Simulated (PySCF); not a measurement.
# How long does PBE0 take for C4H4B?

C4H4B (SMILES b1ccc[cH-]1) has 9 atoms, and is taken here with a charge of −1 and with spin multiplicity 1. A run at the PBE0-D3(BJ)/def2-TZVPD level (221 basis functions) took 12 s in PySCF, on 1 thread of an Arm Neoverse N1. Every run below took under a minute.

Neighbour distances: C–C 1.43 Å, B–C 1.48 Å, C–H 1.09 to 1.10 Å. Single points, computed with PySCF 2.14.0 (with in-house routines). Settings: density fitting. Each one ran with 1 thread of an Arm Neoverse N1.
- HSE06 (ma-def2-TZVP, 199 functions): 26 s; energy −179.43331 hartree, HOMO–LUMO gap 1.77 eV
- PBE0-D3(BJ) (def2-TZVPD, 221 functions): 12 s; energy −179.42289 hartree, HOMO–LUMO gap 2.75 eV
- ωB97X-D3(BJ) (ma-def2-TZVP, 199 functions): 15 s; energy −179.73048 hartree, HOMO–LUMO gap 5.09 eV

No ratio to HSE06/ma-def2-TZVP is drawn for PBE0-D3(BJ)/def2-TZVPD, since the runs differ in settings. The highest filled level lies above zero in at least one run, where the extra charge is then held only by the finite basis.

Each time is the wall time of a single run on a host shared with other jobs, which makes it rough. The results hold for the settings shown, and need not be converged.
